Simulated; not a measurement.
CH5GaO3 at 2 levels of theory: results, times and hardware

CH5GaO3 has 10 atoms, and is taken here with a charge of −1 and with spin multiplicity 2. A run at the r²SCAN0-D3(BJ)-ATM/def2-SVP level (113 basis functions) took 26 s, on 4 threads of an Arm Neoverse V2. Every run below took under a minute.

Neighbour distances include: Ga–O 1.78 to 1.79 Å, Ga–C 1.97 Å, C–O 1.41 Å, O–H 0.96 Å. Single points with forces, run with an electronic-structure code. Settings: unrestricted. Hardware for each run: 4 threads of an Arm Neoverse V2.

Method              Basis                     Energy (hartree)  Wall time
r²SCAN0-D3(BJ)-ATM  def2-SVP (113 functions)  −2190.96762       26 s
r²SCAN50-D4         cc-pVDZ (108 functions)   −2191.33573       22 s

No cost ratio is given, since the runs differ in settings.

The r²SCAN0-D3(BJ)-ATM/def2-SVP run was launched with:
    dft run in.yaml --threads 4 --pin off --events-out ev --progress --plain --max-ram 10444MiB

Times are wall-clock times, each measured once on a shared host, where other jobs can slow it. The program was a development build of December 2026, and later builds may differ in speed. Unless noted, its times include a search for a lower state from other starts. The results hold for the settings shown, and need not be converged.
